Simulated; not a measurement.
# PNHO: results and run times by method

PNHO (SMILES [N]=PO) has 4 atoms, and is taken here as neutral and with spin multiplicity 2. A run at the CCSD(T)/def2-TZVPP level (118 basis functions) finished in 56 s, on 2 threads of an AMD EPYC (Zen 3). Every run below took under a minute.

Neighbour distances: P–O 1.62 Å, P–N 1.55 Å, O–H 0.96 Å. Single points, computed with an electronic-structure code. Settings: unrestricted. Each run used 2 threads of an AMD EPYC (Zen 3).
- PBE0 (def2-TZVPD, 129 functions; also forces): 11 s; energy −471.66515 hartree, dipole 3.89 D
- CCSD(T) (def2-TZVPP, 118 functions; 7 frozen orbitals): 56 s; energy −471.24757 hartree, correlation energy −0.58352 hartree

No cost ratio is given, since the runs differ in settings. ⟨S²⟩ of the unrestricted determinant reaches 1.06, against 0.75 for a pure spin state. The T1 diagnostic reaches 0.052, so coupled cluster is less dependable here than usual.

Another geometry was used too. Neighbour distances: P–O 1.65 Å, P–N 1.51 Å, O–H 0.96 Å. Single point, run with an electronic-structure code. Settings: def2-SVP (51 functions); unrestricted; no search from other starts. r²SCAN-D4 took 3.6 s on 2 threads of an AMD EPYC (Zen 3). Result: energy −471.55204 hartree.

The CCSD(T)/def2-TZVPP run was launched with `dft run input.yaml --threads 2 --pin off --max-ram 4350MiB --events-out events.jsonl --progress --plain --runs-dir runs`.

Times are wall-clock times, each measured once on a host shared with other jobs, which makes it rough. The program was a development build of December 2026, and later builds may differ in speed. Unless noted, its times include a search for a lower state from other starts. The results hold for the settings shown, and need not be converged.
